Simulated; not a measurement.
# How long does CCSD(T) take for Si2H2O2?

Si2H2O2 has 6 atoms, and is taken here as neutral and with spin multiplicity 1. A run at the CCSD(T)/def2-TZVP level (148 basis functions) took 14 s, on 1 thread of an Intel Xeon 6975P-C (Granite Rapids). Every run below took under a minute.

Neighbour distances: Si–Si 2.45 Å, Si–O 1.70 to 1.72 Å, Si–H 1.48 Å. Single points, run with an electronic-structure code. Each one ran with 1 thread of an Intel Xeon 6975P-C (Granite Rapids).
- PBE0 (def2-TZVPD, 184 functions; also forces): 4.5 s; energy −730.44059 hartree, HOMO–LUMO gap 5.95 eV, dipole 0.70 D
- CCSD(T) (def2-TZVP, 148 functions; 12 frozen orbitals): 14 s; energy −729.69661 hartree, correlation energy −0.72067 hartree

No cost ratio is given, since the runs differ in settings.

Another geometry was used too. Neighbour distances: Si–Si 2.45 Å, Si–O 1.67 to 1.70 Å, Si–H 1.45 Å. Single point, computed with an electronic-structure code. Settings: def2-SVP (74 functions); no search from other starts. r²SCAN-D4 took 1.1 s on 1 thread of an Intel Xeon 6975P-C (Granite Rapids). Result: energy −730.30721 hartree, HOMO–LUMO gap 4.40 eV.

The CCSD(T)/def2-TZVP run was launched with `dft run input.yaml --threads 1 --pin off --max-ram 2610MiB --events-out events.jsonl --progress --plain --runs-dir runs`.

Times are wall-clock times, each measured once on a host shared with other jobs, which makes it rough. The times of the program are those of a development build of December 2026. Unless noted, its times include a search for a lower state from other starts. The results hold for the settings shown, and need not be converged.
